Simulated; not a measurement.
# GaPHCl at 11 levels of theory: results, times and hardware

GaPHCl has 4 atoms, and is taken here with a charge of +1 and with spin multiplicity 2. A run at the CCSDT(Q)/cc-pVDZ level (68 basis functions) finished in 17 s, on one NVIDIA H100 GPU and 2 threads of an AMD EPYC 7R13 (Zen 3). Every run below took under five minutes.

Neighbour distances: Ga–Cl 2.16 Å, Ga–P 2.32 Å, Ga–H 1.56 Å. Single points, computed with an electronic-structure code. Settings: cc-pVDZ (68 functions).

| Method | Energy (hartree) | Correlation energy (hartree) | Wall time | Hardware | Notes |
| --- | --- | --- | --- | --- | --- |
| BLYP | −2726.69962 | – | 24 s | 1 thread, AMD EPYC 7R13 (Zen 3) | unrestricted |
| PBE | −2725.98804 | – | 25 s | 1 thread, AMD EPYC 7R13 (Zen 3) | unrestricted |
| r²SCAN | −2726.55466 | – | 59 s | 1 thread, AMD EPYC 7R13 (Zen 3) | unrestricted; also forces |
| HF | −2723.74556 | – | 14 s | 1 thread, AMD EPYC 7R13 (Zen 3) | unrestricted |
| B3LYP | −2726.70648 | – | 21 s | 1 thread, AMD EPYC 7R13 (Zen 3) | unrestricted |
| PBE0 | −2726.08958 | – | 19 s | 1 thread, AMD EPYC 7R13 (Zen 3) | unrestricted; also forces |
| ωB97M-V | −2726.47442 | – | 47 s | 1 thread, AMD EPYC 7R13 (Zen 3) | unrestricted; also forces |
| B2PLYP | −2725.92999 | – | 30 s | 1 thread, AMD EPYC 7R13 (Zen 3) | 24 frozen orbitals; unrestricted |
| RPA@PBE | −2724.17737 | −0.49666 | 28 s | 1 thread, AMD EPYC 7R13 (Zen 3) | 24 frozen orbitals; unrestricted |
| CCSD(T) | −2724.04296 | −0.29747 | 88 s | 1 thread, AMD EPYC 7R13 (Zen 3) | 24 frozen orbitals; unrestricted; also forces |
| CCSDT(Q) | −2724.04490 | −0.31274 | 17 s | 1 × NVIDIA H100 + 2 threads, AMD EPYC 7R13 (Zen 3) | 24 frozen orbitals; restricted open-shell |

No ratio to PBE is drawn for the higher levels, because of different hardware or settings or searches for a lower state. ⟨S²⟩ of the unrestricted determinant reaches 1.41, against 0.75 for a pure spin state.

The CCSDT(Q) run was launched with `dft run in.yaml --threads 2 --pin off --events-out ev --progress --plain --max-ram 15360MiB --backend cuda --devices 0, --max-vram 18GiB`.

Times are wall-clock times, each measured once on a host shared with other jobs, which makes it rough. Other jobs may have used the GPU too. The program was a development build of December 2026, and later builds may differ in speed. Unless noted, its times include a search for a lower state from other starts. Results belong to these settings; their convergence is not shown here.
